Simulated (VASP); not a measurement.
# The cost of calculations on Y2AlB2

The system is a crystal of composition Y2AlB2. A run at the r²SCAN level (5 atoms, 8×8×8 k mesh) finished in 19 min in VASP, with 1 MPI rank on an Intel Xeon Platinum 8259CL (Cascade Lake).

Cell: 5 atoms, space group Immm, edges of 3.654, 5.256 and 5.256 Å, angles of 73.4°, 110.3° and 69.7°, 15.74 Å³ per atom. Single point with forces and stress, run with VASP 6.6.1. Settings: plane waves to 520 eV with PAW (Al, B, Y_sv); a 6×6×6 k mesh; no spin polarisation. PBE took 88 s with 1 MPI rank on an Intel Xeon Platinum 8488C (Sapphire Rapids). Result: no gap, pressure 4.9 GPa, largest force 0.008 eV/Å.

Another cell: 5 atoms, space group Immm, edges of 3.784, 5.213 and 5.213 Å, angles of 78.1°, 111.3° and 68.7°, 16.45 Å³ per atom. Single point with forces and stress, computed with VASP 6.6.1. Settings: plane waves to 520 eV with PAW (Al, B, Y_sv); an 8×8×8 k mesh; no spin polarisation. r²SCAN took 19 min with 1 MPI rank on an Intel Xeon Platinum 8259CL (Cascade Lake). Result: no gap, pressure −0.5 GPa, largest force 0.875 eV/Å.

The forces show that the atoms are well away from equilibrium. The time of r²SCAN includes a first step with PBE, which took 4.2 min.

Each step of the r²SCAN run was launched with `mpirun -np 1 vasp_std > vasp.out`.

Each time is the wall time of a single run on a shared host, where other jobs can slow it. Results belong to these settings; their convergence is not shown here.
